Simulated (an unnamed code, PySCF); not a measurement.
How long does CCSD(T) take for C2H6ClSb?

C2H6ClSb has 10 atoms, and is taken here as neutral and with spin multiplicity 1. A run at the CCSD(T)/def2-TZVP level (185 basis functions) finished in 2.2 min in the unnamed code, on 2 threads of an Arm Neoverse V1, building on an earlier run.

Neighbour distances: Sb–Cl 2.42 Å, C–Sb 2.19 Å, C–H 1.11 Å. Single points, run with the unnamed code. Settings: def2-TZVP (185 functions); no search from other starts; core potential; started from an earlier run. Each one ran with 2 threads of an Arm Neoverse V1.

Method     Energy (hartree)  Correlation energy (hartree)  HOMO–LUMO gap (eV)  Wall time  Notes
PBE-D4     −780.06408        –                             3.95                3.0 s
revPBE-D4  −780.32720        –                             4.00                3.1 s
r²SCAN-D4  −780.37817        –                             4.38                6.5 s
HF         −778.06874        –                             11.18               3.7 s
B3LYP-D4   −780.48175        –                             5.39                4.6 s
BHLYP-D4   −780.25150        –                             7.57                4.7 s
ωB97M-V    −780.24617        –                             9.68                15 s
B2PLYP     −779.93830        –                             –                   9.0 s      11 frozen orbitals
RPA@PBE    −779.39679        −1.37784                      –                   9.5 s      11 frozen orbitals
CCSD(T)    −779.02038        −0.95163                      –                   2.2 min    11 frozen orbitals

No ratio to PBE-D4 is drawn for the higher levels, because of a start from an earlier run.

Another geometry was used too. Neighbour distances: Sb–Cl 2.37 Å, C–Sb 2.15 Å, C–H 1.09 Å. Single points, computed with PySCF 2.14.0. Settings: density fitting; core potential. Each run used 2 threads of an Intel Xeon Platinum 8488C (Sapphire Rapids).

Method     Basis                       Energy (hartree)  Correlation energy (hartree)  HOMO–LUMO gap (eV)  Dipole (D)  Notes
PBE-D4     def2-TZVPP (238 functions)  −780.06644        –                             4.10                2.76
r²SCAN-D4  def2-TZVPP (238 functions)  −780.38273        –                             4.54                2.88
ωB97M-V    def2-TZVPP (238 functions)  −780.25239        –                             9.82                2.90
PBE-QIDH   def2-TZVPP (238 functions)  −779.82836        –                             –                   –           11 frozen orbitals
MP2        def2-TZVPP (238 functions)  −778.97499        −0.90044                      –                   –           11 frozen orbitals
CCSD(T)    def2-TZVP (185 functions)   −779.02279        −0.95047                      –                   –           11 frozen orbitals

The CCSD(T)/def2-TZVP (unnamed code) run was launched with:
    dft run in.yaml --threads 2 --pin off --events-out ev --progress --plain --max-ram 4352MiB

Each time is the wall time of a single run on a shared host, where other jobs can slow it. The unnamed code was a development build of December 2026, and later builds may differ in speed. Results belong to these settings; their convergence is not shown here.
